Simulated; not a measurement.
# How long does CCSD(T) take for C3H10AlNO?

C3H10AlNO (SMILES CC[O][AlH][NH]C) has 16 atoms, and is taken here as neutral and with spin multiplicity 1. A run at the CCSD(T)/def2-SVP level (138 basis functions) finished in 21 s, on 4 threads of an Arm Neoverse V1.

Neighbour distances include: Al–O 1.70 Å, Al–N 1.77 Å, C–O 1.39 Å, C–N 1.44 Å. Single points, run with an electronic-structure code. Each one ran with 4 threads of an Arm Neoverse V1.
- MP2 (def2-TZVPP, 337 functions; 10 frozen orbitals): 6.9 s; energy −491.89482 hartree, correlation energy −1.05421 hartree
- CCSD(T) (def2-SVP, 138 functions; 10 frozen orbitals): 21 s; energy −491.40530 hartree, correlation energy −0.93770 hartree

No ratio is drawn from the two times, since the runs differ in settings.

Another geometry was used too. Neighbour distances include: Al–O 1.64 Å, Al–N 1.79 Å, C–O 1.40 Å, C–N 1.46 Å. Single point, run with an electronic-structure code. Settings: def2-SVP (138 functions); no search from other starts. r²SCAN-D4 took 1.9 s on 4 threads of an Arm Neoverse V1. Result: energy −492.36946 hartree.

The CCSD(T)/def2-SVP run was launched with `dft run input.yaml --threads 4 --pin off --max-ram 7830MiB --events-out events.jsonl --progress --plain --runs-dir runs`.

Each time is the wall time of a single run on a shared host, where other jobs can slow it. The times of the program are those of a development build of December 2026. Unless noted, its times include a search for a lower state from other starts. Results belong to these settings; their convergence is not shown here.
